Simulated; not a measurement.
# The cost of calculations on BSi2H6F

BSi2H6F (SMILES FB([SiH3])[SiH3]) has 10 atoms, and is taken here as neutral and with spin multiplicity 3, which need not be its ground state. A run at the r²SCAN-D4/def2-SVP level (94 basis functions) took 5.1 s, on 1 thread of an Arm Neoverse V2. Every run below took under ten seconds.

Neighbour distances: B–Si 1.99 Å, B–F 1.33 Å, Si–H 1.47 Å. Single point, computed with an electronic-structure code. Settings: def2-SVP (94 functions); unrestricted; no search from other starts. r²SCAN-D4 took 5.1 s on 1 thread of an Arm Neoverse V2. Result: energy −706.78779 hartree.

Another geometry was used too. Neighbour distances: B–Si 2.04 Å, B–F 1.33 Å, Si–H 1.49 Å. Single point with forces, run with an electronic-structure code. Settings: def2-mTZVPP (127 functions); unrestricted. LDA took 1.9 s on 2 threads of an Arm Neoverse V2. Result: energy −703.94992 hartree, dipole 0.91 D.

The r²SCAN-D4/def2-SVP run was launched with `dft run input.yaml --threads 1 --pin off --max-ram 2610MiB --events-out events.jsonl --progress --plain --runs-dir runs`.

Each time is the wall time of a single run on a host shared with other jobs, which makes it rough. The times of the program are those of a development build of December 2026. Unless noted, its times include a search for a lower state from other starts. The results hold for the settings shown, and need not be converged.
